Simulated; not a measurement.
# The cost of calculations on GeHS

GeHS has 3 atoms, and is taken here as neutral and with spin multiplicity 2. A run at the CCSDT(Q)/cc-pVTZ level (91 basis functions) needed 33 s, on one NVIDIA H100 GPU and 2 threads of an AMD EPYC 7R13 (Zen 3).

Neighbour distances: Ge–S 2.05 Å, Ge–H 1.58 Å. Single points, computed with an electronic-structure code.

| Method | Basis | Energy (hartree) | Correlation energy (hartree) | Dipole (D) | Wall time | Hardware | Notes |
| --- | --- | --- | --- | --- | --- | --- | --- |
| PBE | cc-pVTZ (91 functions) | −2475.34666 | – | – | 2.4 s | 1 thread, AMD EPYC 7R13 (Zen 3) | unrestricted |
| B97M-V | cc-pVTZ (91 functions) | −2475.33875 | – | – | 7.5 s | 1 thread, AMD EPYC 7R13 (Zen 3) | unrestricted |
| r²SCAN | cc-pVTZ (91 functions) | −2475.79273 | – | 2.03 | 5.5 s | 1 thread, AMD EPYC 7R13 (Zen 3) | unrestricted; also forces |
| HF | cc-pVTZ (91 functions) | −2473.51784 | – | – | 5.5 s | 1 thread, AMD EPYC 7R13 (Zen 3) | unrestricted |
| B3LYP | cc-pVTZ (91 functions) | −2475.89564 | – | – | 2.8 s | 1 thread, AMD EPYC 7R13 (Zen 3) | unrestricted |
| PBE0 | cc-pVTZ (91 functions) | −2475.42645 | – | 2.16 | 3.4 s | 1 thread, AMD EPYC 7R13 (Zen 3) | unrestricted; also forces |
| ωB97M-V | cc-pVTZ (91 functions) | −2475.68750 | – | 2.30 | 14 s | 1 thread, AMD EPYC 7R13 (Zen 3) | unrestricted; also forces |
| B2PLYP | cc-pVTZ (91 functions) | −2475.29082 | – | – | 6.0 s | 1 thread, AMD EPYC 7R13 (Zen 3) | 19 frozen orbitals; unrestricted |
| RPA@PBE | cc-pVTZ (91 functions) | −2473.95131 | −0.47224 | – | 4.6 s | 1 thread, AMD EPYC 7R13 (Zen 3) | 19 frozen orbitals; unrestricted |
| CCSD(T) | cc-pVTZ (91 functions) | −2473.82023 | −0.31030 | – | 32 s | 1 thread, AMD EPYC 7R13 (Zen 3) | 19 frozen orbitals; restricted open-shell; also forces |
| CCSD(T) | def2-QZVPP (189 functions) | −2473.84874 | −0.33146 | – | 12 min | 1 thread, Arm Neoverse V2 | 19 frozen orbitals; restricted open-shell |
| CCSDT(Q) | cc-pVTZ (91 functions) | −2473.82285 | −0.30501 | – | 33 s | 1 × NVIDIA H100 + 2 threads, AMD EPYC 7R13 (Zen 3) | 19 frozen orbitals; unrestricted |

No ratio to PBE/cc-pVTZ is drawn for the higher levels, because of different hardware or settings or searches for a lower state.

The CCSDT(Q)/cc-pVTZ run was launched with `dft run in.yaml --threads 2 --pin off --events-out ev --progress --plain --max-ram 24576MiB --backend cuda --devices 0, --max-vram 18GiB`.

Times are wall-clock times, each measured once on a shared host, where other jobs can slow it. Other jobs may have used the GPU too. The times of the program are those of a development build of December 2026. Unless noted, its times include a search for a lower state from other starts. Results belong to these settings; their convergence is not shown here.
